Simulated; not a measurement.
# C3H7FO: results and run times by method

C3H7FO (SMILES [OH2+][CH]CCF) has 12 atoms, and is taken here with a charge of +1 and with spin multiplicity 2. A run at the r²SCAN-D4/def2-SVP level (105 basis functions) needed 4.8 s, on 2 threads of an Intel Xeon at 2.5 GHz (Skylake/Cascade Lake). Every run below took under ten seconds.

Neighbour distances include: C–F 1.39 Å, C–O 1.43 Å, C–C 1.47 to 1.53 Å, O–H 0.98 to 1.01 Å. Single points, computed with an electronic-structure code. Settings: unrestricted. Each one ran with 2 threads of an Intel Xeon at 2.5 GHz (Skylake/Cascade Lake).
- r²SCAN-D4 (def2-SVP, 105 functions; no search from other starts): 4.8 s; energy −292.85627 hartree
- HF (STO-3G, 32 functions): 0.60 s; energy −287.92200 hartree

No cost ratio is given, since the runs differ in settings.

The r²SCAN-D4/def2-SVP run was launched with `dft run input.yaml --threads 2 --pin off --max-ram 4350MiB --events-out events.jsonl --progress --plain --runs-dir runs`.

Each time is the wall time of a single run on a shared host, where other jobs can slow it. The program was a development build of December 2026, and later builds may differ in speed. Unless noted, its times include a search for a lower state from other starts. The results hold for the settings shown, and need not be converged.
